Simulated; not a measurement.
# What PBE and HSE06 cost for Si18N24H

The system is a supercell of composition Si18N24H with a charge of −1 per cell. A run at the HSE06 level (43 atoms, 1×1×1 shifted k mesh) took 14 s, on one NVIDIA H100 GPU and 5 threads of an AMD EPYC 7R13 (Zen 3), building on an earlier run. Every run below took under a minute.

Cell: 43 atoms, edges of 7.663, 7.663 and 8.778 Å, angles of 90°, 90° and 120°, 10.38 Å³ per atom. Single points with forces, run with an electronic-structure code. Settings: no spin polarisation. Hardware for each run: one NVIDIA H100 GPU and 5 threads of an AMD EPYC 7R13 (Zen 3).
- PBE (plane waves to 420 eV with PAW (an earlier set); 2×2×2 shifted mesh; started from an earlier run; also populations and analysis of states): 2.8 s; gap 4.31 eV, largest force 0.171 eV/Å
- r²SCAN (plane waves to 500 eV with PAW (an earlier set); 1×1×1 shifted mesh): 6.7 s; gap 4.94 eV, largest force 0.378 eV/Å
- HSE06 (plane waves to 420 eV with PAW (an earlier set); 1×1×1 shifted mesh; started from an earlier run; also populations and analysis of states): 14 s; gap 5.77 eV, largest force 0.437 eV/Å

No ratio to PBE is drawn for r²SCAN or HSE06, since the runs differ in settings.

Times are wall-clock times, each measured once on a shared host, where other jobs can slow it. Other jobs may have used the GPU too. The times of the program are those of a development build of December 2026. Gaps lie between the cell's highest filled and lowest empty level on the k mesh. The 1×1×1 mesh is coarse, and a denser one would cost more. The results hold for the settings shown, and need not be converged.
